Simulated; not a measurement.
# What HF and r²SCAN cost for Al2H2Cl2F2

Al2H2Cl2F2 (SMILES [F][Al-]1([F])[Cl+][AlH2-][Cl+]1) has 8 atoms, and is taken here as neutral and with spin multiplicity 1. A run at the r²SCAN-D4/def2-SVP level (110 basis functions) needed 1.9 s, on 2 threads of an Arm Neoverse V2. Every run below took under ten seconds.

Neighbour distances: Al–Cl 2.18 Å, Al–F 1.64 Å, Al–H 1.54 Å. Single points, run with an electronic-structure code. Each run used 2 threads of an Arm Neoverse V2.

| Method | Basis | Energy (hartree) | HOMO–LUMO gap (eV) | Wall time | Notes |
| --- | --- | --- | --- | --- | --- |
| r²SCAN-D4 | def2-SVP (110 functions) | −1605.66693 | 7.14 | 1.9 s | no search from other starts |
| HF | STO-3G (48 functions) | −1584.75741 | – | 0.22 s |  |

No ratio is drawn from the two times, since the runs differ in settings.

The r²SCAN-D4/def2-SVP run was launched with `dft run input.yaml --threads 2 --pin off --max-ram 5220MiB --events-out events.jsonl --progress --plain --runs-dir runs`.

Times are wall-clock times, each measured once on a host shared with other jobs, which makes it rough. The program was a development build of December 2026, and later builds may differ in speed. Unless noted, its times include a search for a lower state from other starts. Results belong to these settings; their convergence is not shown here.
